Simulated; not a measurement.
# The cost of calculations on Hf2H

The system is a crystal of composition Hf2H. A run at the r²SCAN level (6 atoms, 12×12×4 k mesh) took 42 s, on 1 thread of an Intel Xeon at 2.7 GHz. Every run below took under a minute.

Starting cell: 3 atoms, space group P-3m1, edges of 3.071, 3.071 and 4.662 Å, angles of 90°, 90° and 120°, 12.69 Å³ per atom. Relaxation of cell and atoms, computed with an electronic-structure code. Settings: plane waves to 420 eV with PAW; a 7×7×4 k mesh; no spin polarisation. PBE took 11 s on 1 thread of an Intel Xeon at 2.7 GHz. Result: relaxed volume 15.45 Å³/atom, no gap.

Another cell: 6 atoms, space group P-3m1, edges of 3.214, 3.214 and 10.753 Å, angles of 90°, 90° and 120°, 16.03 Å³ per atom. Single point with forces and stress, computed with an electronic-structure code. Settings: plane waves to 500 eV with PAW; a 12×12×4 k mesh; no spin polarisation. r²SCAN took 42 s on 1 thread of an Intel Xeon at 2.7 GHz. Result: no gap, pressure −1.3 GPa, largest force 0.101 eV/Å.

The r²SCAN run was launched with `dft run input.yaml --threads 1 --pin off --max-ram 2560MiB --backend cpu --events-out ev --progress --plain --runs-dir out`.

Each time is the wall time of a single run on a shared host, where other jobs can slow it. The times of the program are those of a development build of December 2026. Results belong to these settings; their convergence is not shown here.
